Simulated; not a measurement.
# Timings for C3H6BNO2: HF and r²SCAN

C3H6BNO2 (SMILES COBOCC#N) has 13 atoms, and is taken here as neutral and with spin multiplicity 1. A run at the r²SCAN-D4/def2-SVP level (128 basis functions) needed 2.1 s, on 2 threads of an Intel Xeon at 2.7 GHz. Every run below took under ten seconds.

Neighbour distances include: C–O 1.40 to 1.41 Å, C–N 1.14 Å, B–O 1.34 to 1.36 Å, C–C 1.45 Å. Single points, run with an electronic-structure code. Each run used 2 threads of an Intel Xeon at 2.7 GHz.
- r²SCAN-D4 (def2-SVP, 128 functions; no search from other starts): 2.1 s; energy −347.56954 hartree
- HF (STO-3G, 41 functions): 0.28 s; energy −341.58471 hartree

No ratio is drawn from the two times, since the runs differ in settings.

The r²SCAN-D4/def2-SVP run was launched with `dft run input.yaml --threads 2 --pin off --max-ram 4350MiB --events-out events.jsonl --progress --plain --runs-dir runs`.

Times are wall-clock times, each measured once on a host shared with other jobs, which makes it rough. The program was a development build of December 2026, and later builds may differ in speed. Unless noted, its times include a search for a lower state from other starts. The results hold for the settings shown, and need not be converged.
